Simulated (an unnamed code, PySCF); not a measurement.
# Timings for C2H12SSi3: r²SCAN, CCSD(T) and more

C2H12SSi3 (SMILES C[SiH2]C[SiH2]S[SiH3]) has 18 atoms, and is taken here as neutral and with spin multiplicity 1. A run at the CCSD(T)/def2-SVP level (160 basis functions) finished in 29 s in the unnamed code, on 4 threads of an Arm Neoverse V1.

Neighbour distances: Si–S 2.15 to 2.16 Å, Si–C 1.87 to 1.89 Å, Si–H 1.49 to 1.50 Å, C–H 1.10 Å. Single points, run with the unnamed code. Hardware for each run: 4 threads of an Arm Neoverse V1.
- MP2 (def2-TZVPP, 398 functions; 22 frozen orbitals): 13 s; energy −1348.11757 hartree, correlation energy −0.91395 hartree
- CCSD(T) (def2-SVP, 160 functions; 22 frozen orbitals): 29 s; energy −1347.51241 hartree, correlation energy −0.84498 hartree

No cost ratio is given, since the runs differ in settings.

Another geometry was used too. Neighbour distances: Si–S 2.14 to 2.16 Å, Si–C 1.89 to 1.91 Å, Si–H 1.45 to 1.47 Å, C–H 1.09 Å. NMR calculation with field gradients, computed with PySCF 2.14.0 (with in-house routines). Settings: pcSseg-1 (190 functions); density fitting; PBE0. Result: mean C shielding 192.7 ppm, mean H shielding 28.95 ppm, HOMO–LUMO gap 7.21 eV.

Another geometry was used too. Neighbour distances: Si–S 2.14 to 2.16 Å, Si–C 1.89 to 1.90 Å, Si–H 1.45 to 1.47 Å, C–H 1.09 Å. Single point, run with the unnamed code. Settings: def2-SVP (160 functions); no search from other starts. r²SCAN-D4 took 2.5 s on 4 threads of an Arm Neoverse V1. Result: energy −1349.55105 hartree.

The CCSD(T)/def2-SVP run was launched with `dft run input.yaml --threads 4 --pin off --max-ram 7830MiB --events-out events.jsonl --progress --plain --runs-dir runs`.

Times are wall-clock times, each measured once on a shared host, where other jobs can slow it. The unnamed code was a development build of December 2026, and later builds may differ in speed. Unless noted, its times include a search for a lower state from other starts. The results hold for the settings shown, and need not be converged.
